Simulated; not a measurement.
# What PBE and PBE0 cost for MgB6

MgB6 has 7 atoms, and is taken here as neutral and with spin multiplicity 1. A run at the PBE0-D4/def2-TZVP level (218 basis functions) finished in 2.9 s, on 4 threads of an Intel Xeon at 2.7 GHz, building on an earlier run. Every run below took under ten seconds.

Neighbour distances: Mg–B 2.23 to 2.52 Å, B–B 1.51 to 1.77 Å. Single points, computed with an electronic-structure code. Settings: def2-TZVP (218 functions); no search from other starts; started from an earlier run. Each run used 4 threads of an Intel Xeon at 2.7 GHz.

| Method | Energy (hartree) | HOMO–LUMO gap (eV) | Dipole (D) | Wall time | Notes |
| --- | --- | --- | --- | --- | --- |
| PBE-D4 | −348.55540 | 0.49 | 3.00 | 2.5 s | also forces |
| r²SCAN-D4 | −348.77345 | 0.62 | – | 3.3 s |  |
| HF | −347.33207 | 5.31 | – | 8.0 s |  |
| CAM-B3LYP-D4 | −348.73734 | 3.31 | – | 8.5 s |  |
| PBE0-D4 | −348.57062 | 1.67 | – | 2.9 s |  |

No ratio to PBE-D4 is drawn for r²SCAN-D4, CAM-B3LYP-D4 or PBE0-D4, since the runs differ in settings.

The PBE0-D4 run was launched with `dft run in.yaml --threads 4 --pin off --events-out ev --progress --plain --max-ram 8704MiB`.

Each time is the wall time of a single run on a host shared with other jobs, which makes it rough. The times of the program are those of a development build of December 2026. Results belong to these settings; their convergence is not shown here.
